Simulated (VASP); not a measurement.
# Timings for Al7GeP8H: PBEsol, r²SCAN and more

The system is a supercell of composition Al7GeP8H with a charge of +1 per cell. A run at the r²SCAN level (17 atoms, 2×2×2 shifted k mesh) took 18 min in VASP, with 1 MPI rank on an Intel Xeon Platinum 8481C (Sapphire Rapids).

Cell: 17 atoms, edges of 7.736 Å, angles of 60°, 19.25 Å³ per atom. Single points with forces, stress, populations and fields on a grid, run with VASP 6.6.1. Settings: a 2×2×2 shifted k mesh; spin-polarised; symmetry off. Each one ran with 1 MPI rank on an Intel Xeon Platinum 8481C (Sapphire Rapids).
- PBEsol (plane waves to 410 eV with PAW (Al, Ge_d, H, P)): 5.1 min; no gap, largest force 1.424 eV/Å, net moment 0.41 μB
- RPBE (plane waves to 410 eV with PAW (Al, Ge_d, H, P)): 7.0 min; no gap, largest force 1.446 eV/Å, net moment 0.47 μB
- r²SCAN (plane waves to 450 eV with PAW (Al, Ge_d, H, P)): 18 min; no gap, largest force 1.506 eV/Å, net moment 0.50 μB

No ratio to PBEsol is drawn for r²SCAN, since the runs differ in settings. The forces show that the atoms are well away from equilibrium. The time of r²SCAN includes a first step with PBE, which took 5.6 min.

Each step of the r²SCAN run was launched with `mpirun -np 1 vasp_std > vasp.out`.

Times are wall-clock times, each measured once on a host shared with other jobs, which makes it rough. The 2×2×2 mesh is coarse, and a denser one would cost more. Results belong to these settings; their convergence is not shown here.
